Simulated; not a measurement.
# C3H6Na: results and run times by method

C3H6Na has 10 atoms, and is taken here with a charge of +1 and with spin multiplicity 3, which need not be its ground state. A run at the PBE0/def2-TZVPD level (200 basis functions) needed 9.3 s, on 2 threads of an Arm Neoverse V1. Every run below took under ten seconds.

Neighbour distances: Na–C 2.59 to 2.91 Å, C–C 1.35 to 1.50 Å, C–H 1.10 Å. Single point, computed with an electronic-structure code. Settings: def2-TZVPD (200 functions); unrestricted. PBE0 took 9.3 s on 2 threads of an Arm Neoverse V1. Result: energy −279.65021 hartree.

Another geometry was used too. Neighbour distances: Na–C 2.54 to 2.78 Å, C–C 1.33 to 1.49 Å, C–H 1.08 to 1.09 Å. Single point, run with an electronic-structure code. Settings: def2-SVP (87 functions); unrestricted; no search from other starts. r²SCAN-D4 took 2.7 s on 2 threads of an Arm Neoverse V1. Result: energy −279.60581 hartree.

The PBE0/def2-TZVPD run was launched with `dft run input.yaml --threads 2 --pin off --max-ram 4350MiB --events-out events.jsonl --progress --plain --runs-dir runs`.

Each time is the wall time of a single run on a host shared with other jobs, which makes it rough. The times of the program are those of a development build of December 2026. Unless noted, its times include a search for a lower state from other starts. Results belong to these settings; their convergence is not shown here.
